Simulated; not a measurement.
Timings for C2H6BFO: PBE, CCSD(T) and more

C2H6BFO has 11 atoms, and is taken here as neutral and with spin multiplicity 1. A run at the CCSD(T)/def2-TZVPP level (239 basis functions) took 2.2 min, on 4 threads of an Arm Neoverse V1. Every run below took under five minutes.

Neighbour distances include: B–F 1.31 Å, C–O 1.53 Å, B–O 1.32 Å, B–C 1.50 Å. No bond of normal length joins CH2BFO and CH4, which come within 2.93 Å. The geometry need not be a minimum. Single points, run with an electronic-structure code. Each run used 4 threads of an Arm Neoverse V1.

Method     Basis                       Energy (hartree)  Correlation energy (hartree)  HOMO–LUMO gap (eV)  Wall time  Notes
LDA        def2-TZVPP (239 functions)  −277.68343        –                             –                   1.0 s
PBE-D4     def2-TZVPP (239 functions)  −279.57973        –                             –                   1.6 s
B97M-V     def2-TZVPP (239 functions)  −279.86059        –                             –                   7.5 s
r²SCAN-D4  def2-TZVPP (239 functions)  −279.75918        –                             –                   3.2 s
HF         STO-3G (31 functions)       −274.58768        –                             –                   0.10 s
B3LYP-D4   def2-TZVPP (239 functions)  −279.92575        –                             –                   2.1 s
PBE0-D4    def2-TZVPP (239 functions)  −279.59495        –                             9.16                2.1 s
ωB97M-V    def2-TZVPP (239 functions)  −279.79711        –                             –                   7.0 s
PBE-QIDH   def2-TZVPP (239 functions)  −279.55332        –                             –                   4.1 s      5 frozen orbitals
MP2        def2-QZVPP (465 functions)  −279.40125        −1.01013                      –                   18 s       5 frozen orbitals
RPA@PBE    def2-TZVPP (239 functions)  −279.82495        −1.50025                      –                   4.3 s      5 frozen orbitals
CCSD(T)    def2-TZVPP (239 functions)  −279.38239        −1.00451                      –                   2.2 min    5 frozen orbitals

With matching settings and hardware, PBE-QIDH/def2-TZVPP took about 2.5 times as long as PBE-D4/def2-TZVPP, RPA@PBE/def2-TZVPP about 2.6 times and CCSD(T)/def2-TZVPP about 80 times. No ratio to PBE-D4/def2-TZVPP is drawn for MP2/def2-QZVPP, since the runs differ in settings.

The CCSD(T)/def2-TZVPP run was launched with:
    dft run in.yaml --threads 4 --pin off --events-out ev --progress --plain --max-ram 9574MiB

Times are wall-clock times, each measured once on a host shared with other jobs, which makes it rough. The times of the program are those of a development build of December 2026. Unless noted, its times include a search for a lower state from other starts. The results hold for the settings shown, and need not be converged.
